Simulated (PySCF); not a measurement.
# Timings for C5H3FNO2: OPBE and PBE0

C5H3FNO2 (SMILES N#CC1C(F)C1C(=O)[O-]) has 12 atoms, and is taken here with a charge of −1 and with spin multiplicity 1. An NMR calculation at the PBE0/6-31++G** level (180 basis functions) finished in 21 s in PySCF, on 1 thread of an Arm Neoverse V2. Every run below took under a minute.

Neighbour distances include: C–F 1.37 Å, C–O 1.23 Å, C–N 1.15 Å, C–C 1.41 to 1.61 Å. NMR calculations, run with PySCF 2.14.0 (with in-house routines). Settings: density fitting. Hardware for each run: 1 thread of an Arm Neoverse V2.

| Method | Basis | Mean C shielding (ppm) | Mean H shielding (ppm) | HOMO–LUMO gap (eV) | Wall time | Notes |
| --- | --- | --- | --- | --- | --- | --- |
| OPBE | pcSseg-0 (87 functions) | 109.6 | 30.22 | 3.66 | 9.4 s |  |
| PBE0 | 6-31++G** (180 functions) | 118.8 | 28.68 | 5.23 | 21 s | also field gradients |

No cost ratio is given, since the runs differ in settings.

Times are wall-clock times, each measured once on a host shared with other jobs, which makes it rough. The results hold for the settings shown, and need not be converged.
